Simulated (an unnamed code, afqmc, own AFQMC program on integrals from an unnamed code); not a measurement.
# The cost of calculations on CH2Si

CH2Si has 4 atoms, and is taken here with a charge of +1 and with spin multiplicity 2. A run at the CCSDT(Q)/cc-pVTZ level (92 basis functions) needed 19 s in the unnamed code, on one NVIDIA H100 GPU and 2 threads of an AMD EPYC 7R13 (Zen 3).

Neighbour distances: Si–C 1.82 Å, Si–H 1.49 Å. Single points, computed with the unnamed code.

| Method | Basis | Energy (hartree) | Correlation energy (hartree) | Wall time | Hardware | Notes |
| --- | --- | --- | --- | --- | --- | --- |
| BLYP | cc-pVTZ (92 functions) | −328.25108 | – | 9.0 s | 1 × NVIDIA H100 + 2 threads, AMD EPYC 7R13 (Zen 3) | unrestricted |
| PBE | cc-pVTZ (92 functions) | −328.05140 | – | 11 s | 1 × NVIDIA H100 + 2 threads, AMD EPYC 7R13 (Zen 3) | unrestricted |
| r²SCAN | cc-pVTZ (92 functions) | −328.20859 | – | 12 s | 1 × NVIDIA H100 + 2 threads, AMD EPYC 7R13 (Zen 3) | unrestricted; also forces |
| HF | cc-pVTZ (92 functions) | −327.50422 | – | 7.0 s | 1 thread, AMD EPYC 7R13 (Zen 3) | unrestricted |
| B3LYP | cc-pVTZ (92 functions) | −328.28249 | – | 11 s | 1 × NVIDIA H100 + 2 threads, AMD EPYC 7R13 (Zen 3) | unrestricted |
| PBE0 | cc-pVTZ (92 functions) | −328.08367 | – | 9.5 s | 1 × NVIDIA H100 + 2 threads, AMD EPYC 7R13 (Zen 3) | unrestricted; also forces |
| ωB97M-V | cc-pVTZ (92 functions) | −328.21564 | – | 12 s | 1 × NVIDIA H100 + 2 threads, AMD EPYC 7R13 (Zen 3) | unrestricted; also forces |
| B2PLYP | cc-pVTZ (92 functions) | −328.10094 | – | 14 s | 1 × NVIDIA H100 + 2 threads, AMD EPYC 7R13 (Zen 3) | 6 frozen orbitals; unrestricted |
| MP2 | def2-QZVPP (187 functions) | −327.69313 | −0.17997 | 49 s | 1 thread, Arm Neoverse V2 | 6 frozen orbitals; unrestricted |
| RPA@PBE | cc-pVTZ (92 functions) | −327.86642 | −0.39674 | 12 s | 1 × NVIDIA H100 + 2 threads, AMD EPYC 7R13 (Zen 3) | 6 frozen orbitals; unrestricted |
| CCSD(T) | cc-pVTZ (92 functions) | −327.72229 | −0.21806 | 20 s | 1 × NVIDIA H100 + 2 threads, AMD EPYC 7R13 (Zen 3) | 6 frozen orbitals; unrestricted; also forces |
| CCSD(T) | def2-QZVPP (187 functions) | −327.74192 | −0.22876 | 3.2 min | 4 threads, Arm Neoverse V1 | 6 frozen orbitals; unrestricted |
| CCSDT(Q) | cc-pVTZ (92 functions) | −327.72436 | −0.24128 | 19 s | 1 × NVIDIA H100 + 2 threads, AMD EPYC 7R13 (Zen 3) | 6 frozen orbitals; restricted open-shell |
| CCSDTQ | cc-pVDZ (42 functions) | −327.66530 | −0.20450 | 31 s | 1 × NVIDIA H100 + 2 threads, AMD EPYC 7R13 (Zen 3) | 6 frozen orbitals; restricted open-shell |
| full CI | 6-31G (26 functions) | −327.51425 | – | 12 s | 1 × NVIDIA H100 + 2 threads, AMD EPYC 7R13 (Zen 3) | 6 frozen orbitals; restricted open-shell |

No ratio to PBE/cc-pVTZ is drawn for the higher levels, because of different hardware or settings or searches for a lower state. ⟨S²⟩ of the unrestricted determinant reaches 1.48, against 0.75 for a pure spin state. MP2/def2-QZVPP gives 79 % of the correlation energy of CCSD(T)/def2-QZVPP. The T1 diagnostic reaches 0.049, so coupled cluster is less dependable here than usual.

Another geometry was used too. Neighbour distances: Si–C 1.77 Å, Si–H 1.48 Å. Single point, computed with afqmc (an in-house AFQMC program). Settings: cc-pVDZ (42 functions); unrestricted; 9 correlated electrons; integrals made beforehand; AFQMC/CISD (phaseless, with the CISD trial state; statistical error 0.10 millihartree). Result: energy −327.66265 hartree.

The CCSDT(Q)/cc-pVTZ run was launched with `dft run in.yaml --threads 2 --pin off --events-out ev --progress --plain --max-ram 24576MiB --backend cuda --devices 0, --max-vram 18GiB`.

Each time is the wall time of a single run on a shared host, where other jobs can slow it. Other jobs may have used the GPU too. The unnamed code was a development build of December 2026, and later builds may differ in speed. Unless noted, its times include a search for a lower state from other starts. The results hold for the settings shown, and need not be converged.
